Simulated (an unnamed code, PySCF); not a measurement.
# The cost of calculations on C4H8GaNO

C4H8GaNO has 15 atoms, and is taken here as neutral and with spin multiplicity 1.

Neighbour distances include: Ga–O 2.30 Å, Ga–N 2.18 Å, Ga–C 1.96 Å, C–O 1.34 to 1.39 Å. Single points, run with the unnamed code. Each one ran with 4 threads of an Arm Neoverse N1.
- r²SCAN-D4 (def2-SVP, 156 functions; no search from other starts): 4.2 s; energy −2211.40958 hartree
- HF (STO-3G, 56 functions): 0.46 s; energy −2182.71062 hartree

No cost ratio is given, since the runs differ in settings.

Another geometry was used too. Neighbour distances include: Ga–O 2.29 Å, Ga–N 2.18 Å, Ga–C 1.96 Å, C–O 1.34 to 1.39 Å. TDDFT calculation with polarisability, run with PySCF 2.14.0 (with in-house routines). Settings: def2-SVPD (225 functions); density fitting; PBE0 (6 singlets and 2 triplets). Result: lowest singlet excitation 4.77 eV, HOMO–LUMO gap 5.57 eV.

The r²SCAN-D4/def2-SVP run was launched with `dft run input.yaml --threads 4 --pin off --max-ram 7830MiB --events-out events.jsonl --progress --plain --runs-dir runs`.

Each time is the wall time of a single run on a host shared with other jobs, which makes it rough. The unnamed code was a development build of December 2026, and later builds may differ in speed. Unless noted, its times include a search for a lower state from other starts. The results hold for the settings shown, and need not be converged.
